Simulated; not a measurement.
# How long does HSE06 take for NaLaTe2?

The system is a crystal of composition NaLaTe2. A run at the HSE06 level (8 atoms, 4×4×4 k mesh) took 3.2 min, on one NVIDIA H100 GPU and 2 threads of an AMD EPYC 7R13 (Zen 3). Every run below took under ten minutes.

Cell: 8 atoms, space group I4_1/amd, edges of 8.068 Å, angles of 132.7°, 132.7° and 69.1°, 34.77 Å³ per atom. Single points with forces, stress and bands on a path, computed with an electronic-structure code. Settings: no spin polarisation.

| Method | Basis | k mesh | Gap (eV) | Pressure (GPa) | Largest force (eV/Å) | Wall time | Hardware | Notes |
| --- | --- | --- | --- | --- | --- | --- | --- | --- |
| PBE | PAW, 420 eV | 6×6×6 | 1.46 | 0.1 | 0.019 | 22 s | 2 threads, AMD EPYC 7R13 (Zen 3) |  |
| r²SCAN | PAW, 500 eV | 6×6×6 | 1.78 | 0.0 | 0.000 | 27 s | 2 threads, AMD EPYC 7R13 (Zen 3) |  |
| HSE06 | PAW, 420 eV | 4×4×4 | 1.98 | −0.3 | 0.047 | 3.2 min | 1 × NVIDIA H100 + 2 threads, AMD EPYC 7R13 (Zen 3) | also fields on a grid |
| PBE0 | PAW, 420 eV | 4×4×4 | 2.62 | −0.3 | 0.042 | 6.6 min | 1 × NVIDIA H100 + 2 threads, AMD EPYC 7R13 (Zen 3) |  |

No ratio to PBE is drawn for r²SCAN, HSE06 or PBE0, since the runs differ in hardware or settings.

Starting cell: 8 atoms, space group I4_1/amd, edges of 7.952 Å, angles of 132.7°, 132.7° and 69.2°, 33.36 Å³ per atom. Relaxation of cell and atoms, computed with an electronic-structure code. Settings: plane waves to 500 eV with PAW; a 6×6×6 k mesh; no spin polarisation. r²SCAN+rVV10 took 2.9 min on 4 threads of an AMD EPYC (Zen 3). Result: relaxed volume 34.06 Å³/atom, gap 1.70 eV.

The r²SCAN+rVV10 run was launched with `dft run input.yaml --threads 4 --pin off --max-ram 4608MiB --backend cpu --events-out ev --progress --plain --runs-dir out`.

Times are wall-clock times, each measured once on a host shared with other jobs, which makes it rough. Other jobs may have used the GPU too. The program was a development build of December 2026, and later builds may differ in speed. Gaps are read on the k mesh, which can miss the band edges. The results hold for the settings shown, and need not be converged.
